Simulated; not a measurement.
# How long does r²SCAN take for ZnN2H3SF?

ZnN2H3SF (SMILES NN[S][Zn][F]) has 8 atoms, and is taken here as neutral and with spin multiplicity 1. A run at the r²SCAN-D4/def2-SVP level (106 basis functions) needed 2.1 s, on 2 threads of an Arm Neoverse V1. Every run below took under ten seconds.

Neighbour distances include: Zn–S 2.33 Å, Zn–F 1.82 Å, N–S 1.67 Å, N–N 1.38 Å. Single points, run with an electronic-structure code. Each one ran with 2 threads of an Arm Neoverse V1.

| Method | Basis | Energy (hartree) | Wall time | Notes |
| --- | --- | --- | --- | --- |
| r²SCAN-D4 | def2-SVP (106 functions) | −2388.02412 | 2.1 s | no search from other starts |
| HF | STO-3G (45 functions) | −2357.69649 | 3.3 s |  |

No ratio is drawn from the two times, since the runs differ in settings.

The r²SCAN-D4/def2-SVP run was launched with `dft run input.yaml --threads 2 --pin off --max-ram 4350MiB --events-out events.jsonl --progress --plain --runs-dir runs`.

Each time is the wall time of a single run on a shared host, where other jobs can slow it. The times of the program are those of a development build of December 2026. Unless noted, its times include a search for a lower state from other starts. Results belong to these settings; their convergence is not shown here.
